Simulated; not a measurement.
# How long does CCSD(T) take for C4H10FGa?

C4H10FGa (SMILES C[CH2][Ga]([F])[CH2]C) has 16 atoms, and is taken here as neutral and with spin multiplicity 1. A run at the CCSD(T)/def2-SVP level (152 basis functions) needed 49 s, on 4 threads of an Arm Neoverse V2.

Neighbour distances: Ga–F 1.78 Å, Ga–C 1.97 Å, C–C 1.52 Å, C–H 1.09 to 1.10 Å. Single points, computed with an electronic-structure code. Each run used 4 threads of an Arm Neoverse V2.

| Method | Basis | Energy (hartree) | Correlation energy (hartree) | HOMO–LUMO gap (eV) | Dipole (D) | Wall time | Notes |
| --- | --- | --- | --- | --- | --- | --- | --- |
| LDA | def2-TZVPP (343 functions) | −2178.11659 | – | 4.63 | – | 2.5 s |  |
| BLYP-D4 | def2-TZVPP (343 functions) | −2183.28661 | – | 4.68 | – | 4.0 s |  |
| B97M-V | def2-TZVPP (343 functions) | −2182.89637 | – | 5.15 | – | 20 s |  |
| r²SCAN-D4 | def2-TZVPP (343 functions) | −2183.14959 | – | 5.28 | 2.69 | 11 s | also forces |
| BHLYP-D4 | def2-TZVPP (343 functions) | −2183.14636 | – | 8.63 | – | 8.0 s |  |
| HSE06-D4 | def2-TZVPP (343 functions) | −2182.74568 | – | 6.03 | – | 8.0 s |  |
| PBE0-D4 | def2-TZVPP (343 functions) | −2182.76125 | – | 6.79 | – | 7.5 s |  |
| B2PLYP | def2-TZVPP (343 functions) | −2182.72755 | – | – | – | 15 s | 14 frozen orbitals |
| MP2 | def2-TZVPP (343 functions) | −2181.32355 | −1.18964 | – | – | 11 s | 14 frozen orbitals |
| RPA@PBE | def2-TZVPP (343 functions) | −2181.97520 | −1.92221 | – | – | 16 s | 14 frozen orbitals |
| CCSD(T) | def2-SVP (152 functions) | −2180.64711 | −1.05958 | – | – | 49 s | 14 frozen orbitals |

With matching settings and hardware, B2PLYP/def2-TZVPP took about 6.1 times as long as LDA/def2-TZVPP, MP2/def2-TZVPP about 4.3 times and RPA@PBE/def2-TZVPP about 6.5 times. No ratio to LDA/def2-TZVPP is drawn for r²SCAN-D4/def2-TZVPP or CCSD(T)/def2-SVP, since the runs differ in settings.

The CCSD(T)/def2-SVP run was launched with `dft run in.yaml --threads 4 --pin off --events-out ev --progress --plain --max-ram 11315MiB`.

Times are wall-clock times, each measured once on a host shared with other jobs, which makes it rough. The times of the program are those of a development build of December 2026. Unless noted, its times include a search for a lower state from other starts. Results belong to these settings; their convergence is not shown here.
